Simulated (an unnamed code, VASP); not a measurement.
# AlB2P3 at 4 levels of theory: results, times and hardware

The system is a crystal of composition AlB2P3. A run at the HSE06 level (6 atoms, 6×6×2 k mesh) took 39 s in the unnamed code, on 4 threads of an Arm Neoverse V2.

Cell: 6 atoms, space group P3m1, edges of 3.408, 3.408 and 8.615 Å, angles of 90°, 90° and 120°, 14.45 Å³ per atom. Single points with forces, stress and bands on a path, run with the unnamed code. Settings: no spin polarisation. Each one ran with 4 threads of an Arm Neoverse V2.

| Method | Basis | k mesh | Gap (eV) | Pressure (GPa) | Largest force (eV/Å) | Wall time | Notes |
| --- | --- | --- | --- | --- | --- | --- | --- |
| PBE | PAW, 420 eV | 12×12×4 | 0.26 | 1.2 | 0.206 | 4.5 s |  |
| r²SCAN | PAW, 500 eV | 12×12×4 | 0.51 | 0.0 | 0.003 | 8.5 s | also fields on a grid |
| HSE06 | PAW, 420 eV | 6×6×2 | 0.91 | −0.9 | 0.106 | 39 s |  |
| PBE0 | PAW, 420 eV | 6×6×2 | 1.59 | −1.1 | 0.102 | 36 s |  |

No ratio to PBE is drawn for r²SCAN, HSE06 or PBE0, since the runs differ in settings.

Starting cell: 6 atoms, space group P3m1, edges of 3.415, 3.415 and 8.650 Å, angles of 90°, 90° and 120°, 14.56 Å³ per atom. Relaxation of cell and atoms, computed with VASP 6.6.1. Settings: plane waves to 600 eV with PAW (Al, B, P); a 12×12×4 k mesh; no spin polarisation. r²SCAN result: relaxed volume 14.41 Å³/atom, gap 0.51 eV.

The HSE06 run was launched with `dft run input.yaml --threads 4 --pin off --max-ram 6451MiB --backend cpu --events-out ev --progress --plain --runs-dir out`.

Times are wall-clock times, each measured once on a shared host, where other jobs can slow it. The times of the unnamed code are those of a development build of December 2026. Gaps are read on the k mesh, which can miss the band edges. Results belong to these settings; their convergence is not shown here.
